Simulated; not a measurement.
C2H5AlBBr at 2 levels of theory: results, times and hardware

C2H5AlBBr (SMILES [Br][AlH][CH]1BC1) has 10 atoms, and is taken here as neutral and with spin multiplicity 1. A run at the r²SCAN-D4/def2-SVP level (117 basis functions) took 3.3 s, on 2 threads of an Arm Neoverse V1. Every run below took under ten seconds.

Neighbour distances include: Al–Br 2.26 Å, Al–C 1.97 Å, C–C 1.56 Å, B–C 1.53 Å. Single points, run with an electronic-structure code. Each one ran with 2 threads of an Arm Neoverse V1.

Method     Basis                     Energy (hartree)  Wall time  Notes
r²SCAN-D4  def2-SVP (117 functions)  −2920.10040       3.3 s      no search from other starts
HF         STO-3G (47 functions)     −2885.80408       0.29 s

No cost ratio is given, since the runs differ in settings.

The r²SCAN-D4/def2-SVP run was launched with:
    dft run input.yaml --threads 2 --pin off --max-ram 4350MiB --events-out events.jsonl --progress --plain --runs-dir runs

Times are wall-clock times, each measured once on a host shared with other jobs, which makes it rough. The program was a development build of December 2026, and later builds may differ in speed. Unless noted, its times include a search for a lower state from other starts. Results belong to these settings; their convergence is not shown here.
